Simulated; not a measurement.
# The cost of calculations on CH3ClF2O2W

CH3ClF2O2W (SMILES C[O][W](=[O])([F])([F])[Cl]) has 10 atoms, and is taken here as neutral and with spin multiplicity 1. A run at the CCSD(T)/def2-SVP level (135 basis functions) finished in 36 s, on 4 threads of an Arm Neoverse V2.

Neighbour distances include: W–Cl 2.29 Å, W–F 1.86 to 1.88 Å, W–O 1.68 to 1.84 Å, C–O 1.40 Å. Single points, run with an electronic-structure code. Settings: core potential. Each run used 4 threads of an Arm Neoverse V2.

| Method | Basis | Energy (hartree) | Correlation energy (hartree) | HOMO–LUMO gap (eV) | Dipole (D) | Wall time | Notes |
| --- | --- | --- | --- | --- | --- | --- | --- |
| BLYP-D4 | def2-TZVPP (295 functions) | −917.76037 | – | 3.76 | – | 3.2 s |  |
| revPBE-D4 | def2-TZVPP (295 functions) | −917.68358 | – | 3.84 | – | 3.1 s |  |
| B97M-V | def2-TZVPP (295 functions) | −917.56066 | – | 4.32 | – | 15 s |  |
| r²SCAN-D4 | def2-TZVPP (295 functions) | −917.63834 | – | 4.21 | 3.83 | 7.5 s | also forces |
| CAM-B3LYP-D4 | def2-TZVPP (295 functions) | −917.64296 | – | 8.45 | – | 6.0 s |  |
| HSE06-D4 | def2-TZVPP (295 functions) | −917.20439 | – | 5.21 | – | 5.5 s |  |
| PBE0-D4 | def2-TZVPP (295 functions) | −917.22967 | – | 6.00 | – | 5.5 s |  |
| B2PLYP | def2-TZVPP (295 functions) | −917.31346 | – | – | – | 9.5 s | 10 frozen orbitals |
| MP2 | def2-TZVPP (295 functions) | −916.35158 | −1.85491 | – | – | 6.0 s | 10 frozen orbitals |
| RPA@PBE | def2-TZVPP (295 functions) | −917.10299 | −2.73481 | – | – | 12 s | 10 frozen orbitals |
| CCSD(T) | def2-SVP (135 functions) | −915.25038 | −1.43932 | – | – | 36 s | 10 frozen orbitals |

At the same numerical settings on the same kind of machine, B2PLYP/def2-TZVPP took about 3.0 times as long as BLYP-D4/def2-TZVPP, MP2/def2-TZVPP about 1.9 times and RPA@PBE/def2-TZVPP about 3.8 times. No ratio to BLYP-D4/def2-TZVPP is drawn for r²SCAN-D4/def2-TZVPP or CCSD(T)/def2-SVP, since the runs differ in settings.

The CCSD(T)/def2-SVP run was launched with `dft run in.yaml --threads 4 --pin off --events-out ev --progress --plain --max-ram 11315MiB`.

Each time is the wall time of a single run on a shared host, where other jobs can slow it. The program was a development build of December 2026, and later builds may differ in speed. Unless noted, its times include a search for a lower state from other starts. Results belong to these settings; their convergence is not shown here.
